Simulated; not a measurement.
# HfH2Se2Cl2 at 2 levels of theory: results, times and hardware

HfH2Se2Cl2 has 7 atoms, and is taken here as neutral and with spin multiplicity 3, which need not be its ground state. A run at the CCSD(T)/def2-SVP level (142 basis functions) finished in 3.5 min, on 2 threads of an Intel Xeon Platinum 8488C (Sapphire Rapids). Every run below took under five minutes.

Neighbour distances: Hf–Se 2.58 to 2.69 Å, Hf–Cl 2.34 to 2.35 Å, Hf–H 1.92 Å, Se–H 1.47 Å. Single points, run with an electronic-structure code. Settings: unrestricted; core potential. Each one ran with 2 threads of an Intel Xeon Platinum 8488C (Sapphire Rapids).

| Method | Basis | Energy (hartree) | Correlation energy (hartree) | Wall time | Notes |
| --- | --- | --- | --- | --- | --- |
| MP2 | def2-TZVPP (264 functions) | −5768.76652 | −1.21859 | 70 s | 28 frozen orbitals |
| CCSD(T) | def2-SVP (142 functions) | −5767.61799 | −0.99912 | 3.5 min | 28 frozen orbitals |

No cost ratio is given, since the runs differ in settings.

The CCSD(T)/def2-SVP run was launched with `dft run input.yaml --threads 2 --pin off --max-ram 6090MiB --events-out events.jsonl --progress --plain --runs-dir runs`.

Each time is the wall time of a single run on a shared host, where other jobs can slow it. The times of the program are those of a development build of December 2026. Unless noted, its times include a search for a lower state from other starts. The results hold for the settings shown, and need not be converged.
